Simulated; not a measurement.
Timings for Mg8Ga15O32: PBEsol and HSE06

The system is a supercell of composition Mg8Ga15O32 with a charge of +1 per cell. A run at the HSE06 level (55 atoms, 1×1×1 shifted k mesh) took 1.9 min, on one NVIDIA H100 GPU and 2 threads of an AMD EPYC 7R13 (Zen 3). Every run below took under five minutes.

Cell: 55 atoms, edges of 8.360 Å, angles of 90°, 10.62 Å³ per atom. Single point with forces, populations and analysis of states, run with an electronic-structure code. Settings: plane waves to 420 eV with PAW; a 1×1×1 shifted k mesh; no spin polarisation; symmetry off. HSE06 took 1.9 min on one NVIDIA H100 GPU and 2 threads of an AMD EPYC 7R13 (Zen 3). Result: gap 0.37 eV, largest force 0.339 eV/Å.

At one k point in this cell, the results of HSE06 may be off.

Starting cell: 55 atoms, edges of 8.360 Å, angles of 90°, 10.62 Å³ per atom. Its atoms' positions may differ from those above. Relaxation of the atoms, computed with an electronic-structure code. Further output: populations. Settings: plane waves to 420 eV with PAW; a 1×1×1 shifted k mesh; no spin polarisation; symmetry off. PBEsol took 29 s on one NVIDIA H100 GPU and 2 threads of an AMD EPYC 7R13 (Zen 3). Result: gap 0.02 eV.

The HSE06 run was launched with:
    dft run in.yaml --threads 2 --pin off --max-ram 30400MiB --runs-dir r --events-out ev --progress --plain --backend cuda --devices 0, --max-vram 18GiB

Each time is the wall time of a single run on a host shared with other jobs, which makes it rough. Other jobs may have used the GPU too. The program was a development build of December 2026, and later builds may differ in speed. Gaps lie between the cell's highest filled and lowest empty level on the k mesh. The 1×1×1 mesh is coarse, and a denser one would cost more. Results belong to these settings; their convergence is not shown here.
